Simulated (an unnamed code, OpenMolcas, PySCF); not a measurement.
# What full CI cost for AlH3O

AlH3O (SMILES [OH][AlH2]) has 5 atoms, and is taken here as neutral and with spin multiplicity 3, which need not be its ground state. A run at the full CI/STO-3G level (17 basis functions) needed 5.7 s in the unnamed code, on 1 thread of an Intel Xeon Platinum 8259CL (Cascade Lake).

Neighbour distances: Al–O 1.64 Å, Al–H 1.53 Å, O–H 0.95 Å. Single points, run with the unnamed code. Settings: STO-3G (17 functions); unrestricted. Hardware for each run: 1 thread of an Intel Xeon Platinum 8259CL (Cascade Lake).

| Method | Energy (hartree) | Correlation energy (hartree) | Wall time | Notes |
| --- | --- | --- | --- | --- |
| BLYP | −315.13986 | – | 4.2 s |  |
| SVWN5 | −313.53456 | – | 2.4 s |  |
| r²SCAN | −315.13795 | – | 8.4 s |  |
| HF | −314.31915 | – | 0.87 s |  |
| B3LYP | −315.19462 | – | 2.9 s |  |
| HSE06 | −314.99168 | – | 4.5 s |  |
| ωB97M-V | −315.18382 | – | 23 s |  |
| B2PLYP | −314.93511 | – | 5.1 s | 6 frozen orbitals |
| MP2 | −314.36410 | −0.04495 | 0.65 s | 6 frozen orbitals |
| RPA@PBE | −314.46474 | −0.19662 | 6.9 s | 6 frozen orbitals |
| CCSD(T) | −314.39163 | −0.07248 | 1.1 s | 6 frozen orbitals |
| CCSDT | −314.39231 | −0.07316 | 2.0 s | 6 frozen orbitals |
| CCSDT(Q) | −314.39236 | −0.07321 | 2.1 s | 6 frozen orbitals |
| CCSDTQ | −314.39237 | −0.07322 | 56 s | 6 frozen orbitals |
| full CI | −314.39235 | – | 5.7 s | 6 frozen orbitals |

No ratio to BLYP is drawn for the higher levels, because of different settings or searches for a lower state. CCSDTQ lies 0.74 millihartree below CCSD(T).

The geometry is the same as above. Single points, computed with PySCF 2.14.0. Settings: STO-3G (17 functions); unrestricted. Each run used 1 thread of an Arm Neoverse V1.

| Method | Energy (hartree) | Correlation energy (hartree) | Dipole (D) | Notes |
| --- | --- | --- | --- | --- |
| PBE | −314.96071 | – | 2.81 |  |
| r²SCAN | −315.13794 | – | 3.04 |  |
| PBE0 | −315.00046 | – | 3.25 |  |
| B2PLYP | −314.91105 | – | – | 6 frozen orbitals |
| MP2 | −314.33588 | −0.04536 | – | 6 frozen orbitals |
| CISD | −314.35897 | −0.06845 | – | 6 frozen orbitals |
| CCSD(T) | −314.36425 | −0.07373 | – | 6 frozen orbitals |

MP2 gives 62 % of the correlation energy of CCSD(T).

The geometry is the same as above. Single points, computed with OpenMolcas 26.06. Settings: STO-3G (17 functions). Each run used 1 thread of an Arm Neoverse V2.

| Method | Energy (hartree) | Dipole (D) | Notes |
| --- | --- | --- | --- |
| PBE | −314.96071 | 2.81 | unrestricted |
| r²SCAN | −315.13793 | 3.04 | unrestricted |
| HF | −314.31915 | 6.41 | unrestricted |
| B3LYP | −315.19462 | 3.15 | unrestricted |
| CCSD(T) | −314.39172 | – | 6 frozen orbitals; restricted open-shell |

The full CI run was launched with `dft run input.yaml --threads 1 --pin off --max-ram 2610MiB --events-out events.jsonl --progress --plain --runs-dir runs`.

Times are wall-clock times, each measured once on a shared host, where other jobs can slow it. The times of the unnamed code are those of a development build of December 2026. Unless noted, its times include a search for a lower state from other starts. The results hold for the settings shown, and need not be converged.
